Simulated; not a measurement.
How long does HSE06 take for Mg31YO32?

The system is a supercell of composition Mg31YO32. A run at the HSE06 level (64 atoms, 1×1×1 shifted k mesh) needed 13 min, on 7 threads of an Arm Neoverse V2.

Cell: 64 atoms, edges of 8.429 Å, angles of 90°, 9.36 Å³ per atom. Single point with forces, populations and analysis of states, computed with an electronic-structure code. Settings: plane waves to 420 eV with PAW; a 1×1×1 shifted k mesh; spin-polarised; symmetry off. HSE06 took 13 min on 7 threads of an Arm Neoverse V2. Result: gap 0.41 eV, largest force 0.059 eV/Å, net moment 1.00 μB.

At one k point in this cell, the results of HSE06 may be off.

Starting cell: 64 atoms, edges of 8.429 Å, angles of 90°, 9.36 Å³ per atom. Its atoms' positions may differ from those above. Relaxation of the atoms, run with an electronic-structure code. Further output: populations. Settings: plane waves to 420 eV with PAW; a 1×1×1 shifted k mesh; spin-polarised; symmetry off. PBEsol took 2.1 min on 7 threads of an Arm Neoverse V2. Result: gap 0.06 eV, net moment 0.88 μB.

The HSE06 run was launched with:
    dft run in.yaml --threads 7 --pin off --max-ram 26600MiB --runs-dir r --events-out ev --progress --plain

Times are wall-clock times, each measured once on a shared host, where other jobs can slow it. The times of the program are those of a development build of December 2026. With spin, its times can include a search for a lower state. Gaps lie between the cell's highest filled and lowest empty level on the k mesh. The 1×1×1 mesh is coarse, and a denser one would cost more. Results belong to these settings; their convergence is not shown here.
